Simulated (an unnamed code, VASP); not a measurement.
Zn3SbN3: results and run times by method

The system is a crystal of composition Zn3SbN3. A relaxation of cell and atoms at the r²SCAN+rVV10 level (7 atoms, 6×6×6 k mesh) needed 26 min in VASP, with 1 MPI rank on an Intel Xeon Platinum 8259CL (Cascade Lake).

Starting cell: 7 atoms, space group Pm-3m, edges of 4.765 Å, angles of 90°, 15.46 Å³ per atom. Relaxation of cell and atoms, run with VASP 6.6.1. Settings: plane waves to 660 eV with PAW (N, Sb, Zn); a 6×6×6 k mesh; no spin polarisation. r²SCAN+rVV10 took 26 min with 1 MPI rank on an Intel Xeon Platinum 8259CL (Cascade Lake). Result: relaxed volume 15.64 Å³/atom, no gap.

The time of r²SCAN+rVV10 includes a first relaxation with PBE, which took 3.2 min.

Starting cell: 7 atoms, edges of 4.674, 4.749 and 4.801 Å, angles of 89.3°, 90.2° and 89.6°, 15.22 Å³ per atom. Relaxation of cell and atoms, computed with the unnamed code. Settings: plane waves to 420 eV with PAW; a 4×4×4 k mesh; no spin polarisation. PBEsol result: relaxed volume 14.31 Å³/atom, gap 1.12 eV.

Each step of the r²SCAN+rVV10 run was launched with:
    mpirun -np 1 vasp_std > vasp.out

Each time is the wall time of a single run on a shared host, where other jobs can slow it. Gaps are read on the k mesh, which can miss the band edges. Results belong to these settings; their convergence is not shown here.
